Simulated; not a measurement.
The cost of calculations on CBClF

CBClF has 4 atoms, and is taken here as neutral and with spin multiplicity 2. A run at the CCSD(T)/def2-TZVPP level (135 basis functions) finished in 2.3 min, on 2 threads of an Arm Neoverse N1.

Neighbour distances: B–Cl 1.69 Å, C–F 1.27 Å, B–C 1.33 Å. Single points, computed with an electronic-structure code. Settings: def2-TZVPP (135 functions); unrestricted. Each one ran with 2 threads of an Arm Neoverse N1.

Method     Energy (hartree)  Correlation energy (hartree)  Wall time  Notes
PBE-D4     −622.60916        –                             92 s
r²SCAN-D4  −622.86246        –                             1.9 min
B3LYP-D4   −622.99390        –                             74 s
PBE0-D4    −622.64547        –                             79 s
ωB97M-V    −622.90344        –                             8.5 min
CCSD(T)    −622.17322        −0.70337                      2.3 min    8 frozen orbitals

No ratio to PBE-D4 is drawn for the higher levels, because of different settings or searches for a lower state.

The CCSD(T) run was launched with:
    dft run in.yaml --threads 2 --pin off --events-out ev --progress --plain --max-ram 4352MiB

Each time is the wall time of a single run on a host shared with other jobs, which makes it rough. The program was a development build of December 2026, and later builds may differ in speed. Unless noted, its times include a search for a lower state from other starts. Results belong to these settings; their convergence is not shown here.
